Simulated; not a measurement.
# The cost of calculations on NiC64

The system is a supercell of composition NiC64. A run at the HSE06 level (65 atoms, 1×1×1 shifted k mesh) took 18 s, on one NVIDIA H100 GPU and 4 threads of an AMD EPYC 7R13 (Zen 3).

Cell: 65 atoms, edges of 7.108 Å, angles of 90°, 5.52 Å³ per atom. Single point with forces, populations and analysis of states, computed with an electronic-structure code. Settings: plane waves to 420 eV with PAW; a 1×1×1 shifted k mesh; no spin polarisation; symmetry off. HSE06 took 18 s on one NVIDIA H100 GPU and 4 threads of an AMD EPYC 7R13 (Zen 3). Result: largest force 0.763 eV/Å.

At one k point in this cell, the results of HSE06 may be off. The forces show that the atoms are well away from equilibrium.

Starting cell: 65 atoms, edges of 7.108 Å, angles of 90°, 5.52 Å³ per atom. Its atoms' positions may differ from those above. Relaxation of the atoms, computed with an electronic-structure code. Further output: populations and fields on a grid. Settings: plane waves to 420 eV with PAW; a 1×1×1 shifted k mesh; no spin polarisation; symmetry off. PBEsol took 31 s on one NVIDIA H100 GPU and 4 threads of an AMD EPYC 7R13 (Zen 3). Result: gap 3.30 eV.

The HSE06 run was launched with `dft run in.yaml --threads 4 --pin off --max-ram 61750MiB --runs-dir r --events-out ev --progress --plain --backend cuda --devices 0, --max-vram 37GiB`.

Each time is the wall time of a single run on a host shared with other jobs, which makes it rough. Other jobs may have used the GPU too. The program was a development build of December 2026, and later builds may differ in speed. Gaps lie between the cell's highest filled and lowest empty level on the k mesh. The 1×1×1 mesh is coarse, and a denser one would cost more. Results belong to these settings; their convergence is not shown here.
